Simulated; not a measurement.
# What r²SCAN and PBE0 cost for CH4STe

CH4STe (SMILES C[Te]S) has 7 atoms, and is taken here as neutral and with spin multiplicity 3, which need not be its ground state. A run at the PBE0/def2-TZVPD level (178 basis functions) finished in 30 s, on 1 thread of an Arm Neoverse N1.

Neighbour distances: Te–S 2.41 Å, C–Te 2.15 Å, S–H 1.35 Å, C–H 1.10 Å. Single point, computed with an electronic-structure code. Settings: def2-TZVPD (178 functions); unrestricted; core potential. PBE0 took 30 s on 1 thread of an Arm Neoverse N1. Result: energy −706.49517 hartree.

Another geometry was used too. Neighbour distances: Te–S 2.39 Å, C–Te 2.17 Å, S–H 1.33 Å, C–H 1.08 Å. Single point, run with an electronic-structure code. Settings: def2-SVP (78 functions); unrestricted; no search from other starts; core potential. r²SCAN-D4 took 7.2 s on 1 thread of an Arm Neoverse N1. Result: energy −706.51923 hartree.

The PBE0/def2-TZVPD run was launched with `dft run input.yaml --threads 1 --pin off --max-ram 2610MiB --events-out events.jsonl --progress --plain --runs-dir runs`.

Each time is the wall time of a single run on a shared host, where other jobs can slow it. The times of the program are those of a development build of December 2026. Unless noted, its times include a search for a lower state from other starts. Results belong to these settings; their convergence is not shown here.
